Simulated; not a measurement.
# Timings for YAu4: LDA, PBE0 and more

YAu4 has 5 atoms, and is taken here as neutral and with spin multiplicity 2. A geometry optimisation at the PBE0-D4/def2-TZVPP level (280 basis functions) needed 4.8 min, on 4 threads of an Intel Xeon at 2.5 GHz (Skylake/Cascade Lake). Every run below took under ten minutes.

Neighbour distances at the start: Au–Au 2.83 to 2.84 Å, Y–Au 2.65 to 2.79 Å. Geometry optimisations, run with an electronic-structure code. Settings: unrestricted; core potential. Each one ran with 4 threads of an Intel Xeon at 2.5 GHz (Skylake/Cascade Lake).

| Method | Basis | Energy (hartree) | Dipole (D) | Wall time |
| --- | --- | --- | --- | --- |
| LDA | def2-SVP (159 functions) | −580.58058 | 2.39 | 38 s |
| HF | def2-SVP (159 functions) | −577.15708 | 1.80 | 6.7 min |
| PBE0-D4 | def2-TZVPP (280 functions) | −581.42707 | 1.70 | 4.8 min |

No ratio to LDA/def2-SVP is drawn for PBE0-D4/def2-TZVPP, since the runs differ in settings.

The PBE0-D4/def2-TZVPP run was launched with `dft run input.yaml --threads 4 --pin off --max-ram 10240MiB --backend cpu --events-out ev --progress --plain --runs-dir out`.

Times are wall-clock times, each measured once on a shared host, where other jobs can slow it. The times of the program are those of a development build of December 2026. Unless noted, its times include a search for a lower state from other starts. Results belong to these settings; their convergence is not shown here.
